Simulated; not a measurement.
The cost of calculations on C3H2BS

C3H2BS has 7 atoms, and is taken here with a charge of +1 and with spin multiplicity 1. A run at the CCSD(T)/def2-TZVPP level (194 basis functions) finished in 80 s, on 2 threads of an Arm Neoverse V2. Every run below took under five minutes.

Neighbour distances: C–S 1.53 Å, C–C 1.29 Å, B–C 1.37 to 1.44 Å, C–H 1.09 Å. Single points, computed with an electronic-structure code. Settings: def2-TZVPP (194 functions). Hardware for each run: 2 threads of an Arm Neoverse V2.

Method     Energy (hartree)  Correlation energy (hartree)  HOMO–LUMO gap (eV)  Wall time  Notes
PBE-D4     −537.86492        –                             –                   3.5 s
r²SCAN-D4  −538.10092        –                             –                   5.5 s
B3LYP-D4   −538.24311        –                             –                   2.4 s
PBE0-D4    −537.88522        –                             2.28                2.6 s
ωB97M-V    −538.11560        –                             –                   10 s
CCSD(T)    −537.40172        −0.77564                      –                   80 s       9 frozen orbitals

With matching settings and hardware, r²SCAN-D4 took about 1.6 times as long as PBE-D4, ωB97M-V about 2.9 times and CCSD(T) about 23 times.

The CCSD(T) run was launched with:
    dft run in.yaml --threads 2 --pin off --events-out ev --progress --plain --max-ram 4352MiB

Each time is the wall time of a single run on a shared host, where other jobs can slow it. The program was a development build of December 2026, and later builds may differ in speed. Unless noted, its times include a search for a lower state from other starts. Results belong to these settings; their convergence is not shown here.
